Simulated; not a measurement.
# Timings for SiH2OCl: PBE, CCSD(T) and more

SiH2OCl has 5 atoms, and is taken here with a charge of +1 and with spin multiplicity 1. A run at the CCSD(T)/def2-TZVPP level (143 basis functions) took 12 s, on 2 threads of an Arm Neoverse V1. Every run below took under a minute.

Neighbour distances: Si–Cl 1.93 Å, Si–O 1.49 Å. No bond of normal length joins SiOCl, H and H, which come within 0.79 Å. Single points, run with an electronic-structure code. Settings: def2-TZVPP (143 functions). Hardware for each run: 2 threads of an Arm Neoverse V1.

| Method | Energy (hartree) | Correlation energy (hartree) | HOMO–LUMO gap (eV) | Wall time | Notes |
| --- | --- | --- | --- | --- | --- |
| PBE-D4 | −825.43223 | – | – | 1.1 s |  |
| r²SCAN-D4 | −825.74659 | – | – | 3.0 s |  |
| B3LYP-D4 | −825.87534 | – | – | 1.7 s |  |
| PBE0-D4 | −825.48061 | – | 6.46 | 1.6 s |  |
| ωB97M-V | −825.76949 | – | – | 6.0 s |  |
| CCSD(T) | −824.77435 | −0.59747 | – | 12 s | 11 frozen orbitals |

On like hardware and at like settings, r²SCAN-D4 took about 2.6 times as long as PBE-D4, ωB97M-V about 5.2 times and CCSD(T) about 10 times.

The CCSD(T) run was launched with `dft run in.yaml --threads 2 --pin off --events-out ev --progress --plain --max-ram 4352MiB`.

Each time is the wall time of a single run on a host shared with other jobs, which makes it rough. The times of the program are those of a development build of December 2026. Unless noted, its times include a search for a lower state from other starts. The results hold for the settings shown, and need not be converged.
